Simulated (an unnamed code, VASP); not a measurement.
MgI2: results and run times by method

The system is a crystal of composition MgI2. A relaxation of cell and atoms at the r²SCAN+rVV10 level (6 atoms, 4×4×4 k mesh) needed 69 min in VASP, with 1 MPI rank on an AMD EPYC (Zen 5).

Starting cell: 6 atoms, space group I4_1/amd, edges of 5.926, 5.926 and 7.284 Å, angles of 114°, 114° and 90°, 34.88 Å³ per atom. Relaxation of cell and atoms, computed with VASP 6.6.1. Settings: plane waves to 660 eV with PAW (I, Mg); a 4×4×4 k mesh; no spin polarisation. r²SCAN+rVV10 took 69 min with 1 MPI rank on an AMD EPYC (Zen 5). Result: relaxed volume 34.92 Å³/atom, gap 3.12 eV.

The time of r²SCAN+rVV10 includes a first relaxation with PBE, which took 15 min.

Starting cell: 6 atoms, space group C2/c, edges of 5.571, 5.571 and 7.965 Å, angles of 109.9°, 109.9° and 90°, 36.11 Å³ per atom. Relaxation of cell and atoms, run with the unnamed code. Further output: fields on a grid. Settings: plane waves to 420 eV with PAW; a 4×4×4 k mesh; no spin polarisation; PBEsol. Result: relaxed volume 34.88 Å³/atom, gap 2.59 eV.

Each step of the r²SCAN+rVV10 run was launched with:
    mpirun -np 1 vasp_std > vasp.out

Each time is the wall time of a single run on a shared host, where other jobs can slow it. Gaps are read on the k mesh, which can miss the band edges. The results hold for the settings shown, and need not be converged.
